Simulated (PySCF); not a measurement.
# How long does ωB97X take for GdF2?

GdF2 has 3 atoms, and is taken here as neutral and with spin multiplicity 1. A run at the ωB97X level (59 basis functions) needed 1.8 s in PySCF, on 2 threads of an Arm Neoverse V1, building on an earlier run. Every run below took under ten seconds.

Neighbour distances: Gd–F 2.11 Å. Single points with forces, computed with PySCF 2.14.0. Settings: Gd lcecp-0-SVP with ECP54, F def2-SVP (59 functions); density fitting; 8 f electrons in the core, outside the multiplicity; started from an earlier run. Each run used 2 threads of an Arm Neoverse V1.
- BP86: 1.6 s; energy −229.61070 hartree, HOMO–LUMO gap 4.21 eV, dipole 5.84 D
- ωB97X: 1.8 s; energy −229.52061 hartree, HOMO–LUMO gap 10.42 eV, dipole 6.43 D

No ratio is drawn from the two times, because of a start from an earlier run.

The ωB97X run was launched with `OMP_NUM_THREADS=2 python run.py`.

Each time is the wall time of a single run on a shared host, where other jobs can slow it. Results belong to these settings; their convergence is not shown here.
